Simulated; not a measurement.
# Timings for Pd5Ge: PBE and r²SCAN

The system is a crystal of composition Pd5Ge. A run at the r²SCAN level (6 atoms, 8×8×8 k mesh) took 34 s, on 1 thread of an Intel Xeon 6975P-C (Granite Rapids). Every run below took under five minutes.

Cell: 6 atoms, space group Cmmm, edges of 5.840, 5.840 and 4.091 Å, angles of 90°, 90° and 139.1°, 15.23 Å³ per atom. Single points with forces and stress, run with an electronic-structure code. Settings: an 8×8×8 k mesh; no spin polarisation. Each one ran with 1 thread of an Intel Xeon 6975P-C (Granite Rapids).
- PBE (plane waves to 420 eV with PAW; also bands on a path, DOS, Bader charges, populations and fields on a grid): 82 s; no gap, pressure 0.0 GPa, largest force 0.000 eV/Å
- r²SCAN (plane waves to 500 eV with PAW): 34 s; no gap, pressure −4.6 GPa, largest force 0.059 eV/Å

No cost ratio is given, since the runs differ in settings.

The r²SCAN run was launched with `dft run input.yaml --threads 1 --pin off --max-ram 2560MiB --backend cpu --events-out ev --progress --plain --runs-dir out`.

Times are wall-clock times, each measured once on a shared host, where other jobs can slow it. The times of the program are those of a development build of December 2026. Results belong to these settings; their convergence is not shown here.
